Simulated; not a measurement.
The cost of calculations on Ti3PdSi

The system is a crystal of composition Ti3PdSi. A run at the r²SCAN level (10 atoms, 6×6×10 k mesh) finished in 5.0 min, on 1 thread of an AMD EPYC (Zen 3).

Cell: 10 atoms, space group Cmmm, edges of 6.819, 6.819 and 3.485 Å, angles of 90°, 90° and 91.3°, 16.20 Å³ per atom. Single points with forces and stress, computed with an electronic-structure code. Settings: a 6×6×10 k mesh; no spin polarisation. Hardware for each run: 1 thread of an AMD EPYC (Zen 3).

Method  Basis        Gap (eV)  Pressure (GPa)  Largest force (eV/Å)  Wall time  Notes
PBE     PAW, 420 eV  none      0.0             0.001                 11 min     also bands on a path, DOS, Bader charges and populations
r²SCAN  PAW, 500 eV  none      −2.2            0.073                 5.0 min

No cost ratio is given, since the runs differ in settings.

The r²SCAN run was launched with:
    dft run input.yaml --threads 1 --pin off --max-ram 2560MiB --backend cpu --events-out ev --progress --plain --runs-dir out

Each time is the wall time of a single run on a host shared with other jobs, which makes it rough. The times of the program are those of a development build of December 2026. The results hold for the settings shown, and need not be converged.
